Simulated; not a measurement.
# How long does RPA@PBE take for C10H26GaN?

C10H26GaN has 38 atoms, and is taken here as neutral and with spin multiplicity 1. A run at the RPA@PBE/def2-SVP level (316 basis functions) needed 50 s, on 4 threads of an Arm Neoverse V1, building on an earlier run. Every run below took under a minute.

Neighbour distances include: Ga–N 2.20 Å, Ga–C 2.02 to 2.03 Å, C–N 1.50 Å, C–C 1.53 to 1.54 Å. Single points, computed with an electronic-structure code. Settings: no search from other starts; started from an earlier run. Hardware for each run: 4 threads of an Arm Neoverse V1.

| Method | Basis | Energy (hartree) | Correlation energy (hartree) | HOMO–LUMO gap (eV) | Dipole (D) | Wall time | Notes |
| --- | --- | --- | --- | --- | --- | --- | --- |
| PBE-D4 | def2-SVP (316 functions) | −2374.86868 | – | 4.60 | – | 11 s |  |
| r²SCAN-D4 | def2-TZVP (545 functions) | −2376.22490 | – | 5.01 | 4.89 | 43 s | also forces |
| PBE0-D4 | def2-SVP (316 functions) | −2375.00428 | – | 6.69 | – | 22 s |  |
| MP2 | def2-SVP (316 functions) | −2372.82851 | −1.87552 | – | – | 25 s | 20 frozen orbitals |
| RPA@PBE | def2-SVP (316 functions) | −2373.93953 | −3.08826 | – | – | 50 s | 20 frozen orbitals |

No ratio to PBE-D4/def2-SVP is drawn for the higher levels, because of different settings or a start from an earlier run.

The RPA@PBE/def2-SVP run was launched with `dft run in.yaml --threads 4 --pin off --events-out ev --progress --plain --max-ram 6963MiB`.

Times are wall-clock times, each measured once on a host shared with other jobs, which makes it rough. The times of the program are those of a development build of December 2026. The results hold for the settings shown, and need not be converged.
